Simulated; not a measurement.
# Hg at 4 levels of theory: results, times and hardware

The system is a crystal of composition Hg. A run at the HSE06 level (3 atoms, 6×6×2 k mesh) needed 31 s, on 2 threads of an Arm Neoverse V2. Every run below took under a minute.

Cell: 3 atoms, space group C2/m, edges of 3.121, 3.121 and 8.100 Å, angles of 96.7°, 96.7° and 73.5°, 24.95 Å³ per atom. Single points with forces and stress, computed with an electronic-structure code. Settings: no spin polarisation. Hardware for each run: 2 threads of an Arm Neoverse V2.
- PBE (plane waves to 420 eV with PAW; 8×8×4 mesh; also bands on a path and fields on a grid): 5.5 s; no gap, pressure 3.2 GPa
- r²SCAN (plane waves to 500 eV with PAW; 8×8×4 mesh; also bands on a path): 9.8 s; no gap, pressure 1.7 GPa
- HSE06 (plane waves to 420 eV with PAW; 6×6×2 mesh; also fields on a grid): 31 s; no gap, pressure 1.3 GPa

No ratio to PBE is drawn for r²SCAN or HSE06, since the runs differ in settings.

Starting cell: 3 atoms, space group C2/m, edges of 3.144, 3.144 and 8.126 Å, angles of 96.6°, 96.6° and 73.3°, 25.37 Å³ per atom. Relaxation of cell and atoms, run with an electronic-structure code. Settings: plane waves to 500 eV with PAW; an 8×8×4 k mesh; no spin polarisation. r²SCAN+rVV10 took 40 s on 2 threads of an Arm Neoverse V2. Result: relaxed volume 24.95 Å³/atom, no gap.

The HSE06 run was launched with `dft run input.yaml --threads 2 --pin off --max-ram 2211MiB --backend cpu --events-out ev --progress --plain --runs-dir out`.

Each time is the wall time of a single run on a host shared with other jobs, which makes it rough. The program was a development build of December 2026, and later builds may differ in speed. The results hold for the settings shown, and need not be converged.
